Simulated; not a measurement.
The cost of calculations on C2H6Na2

C2H6Na2 has 10 atoms, and is taken here with a charge of −1 and with spin multiplicity 2. A run at the PBE0-D4/def2-TZVPD level (198 basis functions) needed 10 s, on 4 threads of an Intel Xeon at 2.5 GHz, building on an earlier run. Every run below took under a minute.

Neighbour distances: Na–Na 2.68 Å, Na–C 2.47 Å, C–H 1.11 Å. Single points, run with an electronic-structure code. Settings: def2-TZVPD (198 functions); unrestricted; no search from other starts; started from an earlier run. Hardware for each run: 4 threads of an Intel Xeon at 2.5 GHz.

Method     Energy (hartree)  Wall time
PBE-D4     −404.06386        7.0 s
r²SCAN-D4  −404.29383        8.0 s
PBE0-D4    −404.10263        10 s

No ratio to PBE-D4 is drawn for r²SCAN-D4 or PBE0-D4, because of a start from an earlier run. The highest filled level lies above zero in at least one run, where the extra charge is then held only by the finite basis.

The PBE0-D4 run was launched with:
    dft run in.yaml --threads 4 --pin off --events-out ev --progress --plain --max-ram 3916MiB

Times are wall-clock times, each measured once on a shared host, where other jobs can slow it. The program was a development build of December 2026, and later builds may differ in speed. The results hold for the settings shown, and need not be converged.
